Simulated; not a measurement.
# CuGaP2H5 at 2 levels of theory: results, times and hardware

CuGaP2H5 has 9 atoms, and is taken here with a charge of +1 and with spin multiplicity 1. A run at the r²SCAN-D4/def2-SVP level (124 basis functions) finished in 3.9 s, on 2 threads of an Arm Neoverse V1.

Neighbour distances: Ga–P 2.34 to 2.40 Å, Cu–P 2.36 Å, Cu–H 1.69 to 1.73 Å, P–H 1.42 Å. Single points, run with an electronic-structure code. Each run used 2 threads of an Arm Neoverse V1.
- r²SCAN-D4 (def2-SVP, 124 functions; no search from other starts): 3.9 s; energy −4250.08316 hartree
- HF (STO-3G, 59 functions): 4.8 s; energy −4197.61810 hartree

No cost ratio is given, since the runs differ in settings.

The r²SCAN-D4/def2-SVP run was launched with `dft run input.yaml --threads 2 --pin off --max-ram 4350MiB --events-out events.jsonl --progress --plain --runs-dir runs`.

Times are wall-clock times, each measured once on a shared host, where other jobs can slow it. The times of the program are those of a development build of December 2026. Unless noted, its times include a search for a lower state from other starts. The results hold for the settings shown, and need not be converged.
